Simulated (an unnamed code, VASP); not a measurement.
# What r²SCAN cost for ZnPS3

The system is a crystal of composition ZnPS3. A relaxation of cell and atoms at the r²SCAN+rVV10 level (10 atoms, 6×6×6 k mesh) finished in 2.1 h in VASP, with 1 MPI rank on an Intel Xeon.

Starting cell: 10 atoms, space group I4/mcm, edges of 6.210 Å, angles of 119.9°, 119.9° and 90.1°, 16.95 Å³ per atom. Relaxation of cell and atoms, computed with VASP 6.6.1. Settings: plane waves to 550 eV with PAW (P, S, Zn); a 6×6×6 k mesh; no spin polarisation. r²SCAN+rVV10 took 2.1 h with 1 MPI rank on an Intel Xeon. Result: relaxed volume 17.44 Å³/atom, no gap.

The time of r²SCAN+rVV10 includes a first relaxation with PBE, which took 21 min.

Starting cell: 10 atoms, space group I4/mcm, edges of 6.843 Å, angles of 120.2°, 120.2° and 89.7°, 22.60 Å³ per atom. Relaxation of cell and atoms, computed with the unnamed code. Further output: fields on a grid. Settings: plane waves to 420 eV with PAW; a 4×4×4 k mesh; no spin polarisation; PBEsol. Result: relaxed volume 16.95 Å³/atom, no gap.

Each step of the r²SCAN+rVV10 run was launched with `mpirun -np 1 vasp_std > vasp.out`.

Each time is the wall time of a single run on a shared host, where other jobs can slow it. The unnamed code was a development build of December 2026. The results hold for the settings shown, and need not be converged.
